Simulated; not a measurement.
# The cost of calculations on C2H2LiN

C2H2LiN (SMILES [Li][N]=C=C) has 6 atoms, and is taken here as neutral and with spin multiplicity 1. A run at the CCSD(T)/def2-TZVPP level (140 basis functions) finished in 17 s, on 2 threads of an Intel Xeon at 2.5 GHz (Skylake/Cascade Lake). Every run below took under a minute.

Neighbour distances: C–N 1.19 Å, C–C 1.33 Å, Li–N 1.73 Å, C–H 1.08 Å. Single points, run with an electronic-structure code. Each run used 2 threads of an Intel Xeon at 2.5 GHz (Skylake/Cascade Lake).

| Method | Basis | Energy (hartree) | Correlation energy (hartree) | HOMO–LUMO gap (eV) | Dipole (D) | Wall time | Notes |
| --- | --- | --- | --- | --- | --- | --- | --- |
| PBE0 | def2-TZVPD (146 functions) | −139.54337 | – | 2.95 | 7.77 | 3.9 s | also forces |
| CCSD(T) | def2-TZVPP (140 functions) | −139.42556 | −0.59013 | – | – | 17 s | 3 frozen orbitals |

No cost ratio is given, since the runs differ in settings.

Another geometry was used too. Neighbour distances: C–N 1.20 Å, C–C 1.31 Å, Li–N 1.69 Å, C–H 1.07 Å. Single point, computed with an electronic-structure code. Settings: def2-SVP (61 functions); no search from other starts. r²SCAN-D4 took 1.6 s on 2 threads of an Intel Xeon at 2.5 GHz (Skylake/Cascade Lake). Result: energy −139.48205 hartree.

The CCSD(T)/def2-TZVPP run was launched with `dft run input.yaml --threads 2 --pin off --max-ram 4350MiB --events-out events.jsonl --progress --plain --runs-dir runs`.

Times are wall-clock times, each measured once on a shared host, where other jobs can slow it. The program was a development build of December 2026, and later builds may differ in speed. Unless noted, its times include a search for a lower state from other starts. Results belong to these settings; their convergence is not shown here.
